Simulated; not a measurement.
# The cost of calculations on Si4O4

Si4O4 has 8 atoms, and is taken here with a charge of −1 and with spin multiplicity 2. A run at the PBE0-D4/def2-TZVPD level (332 basis functions) took 30 s, on 4 threads of an Arm Neoverse V2, building on an earlier run. Every run below took under a minute.

Neighbour distances: Si–O 1.69 Å. Single points, run with an electronic-structure code. Settings: def2-TZVPD (332 functions); unrestricted; no search from other starts; started from an earlier run. Each one ran with 4 threads of an Arm Neoverse V2.
- PBE-D4: 14 s; energy −1458.48486 hartree
- PBE0-D4: 30 s; energy −1458.55230 hartree

No ratio is drawn from the two times, because of a start from an earlier run. The highest filled level lies above zero in at least one run, where the extra charge is then held only by the finite basis.

The PBE0-D4 run was launched with `dft run in.yaml --threads 4 --pin off --events-out ev --progress --plain --max-ram 4787MiB`.

Times are wall-clock times, each measured once on a host shared with other jobs, which makes it rough. The program was a development build of December 2026, and later builds may differ in speed. Results belong to these settings; their convergence is not shown here.
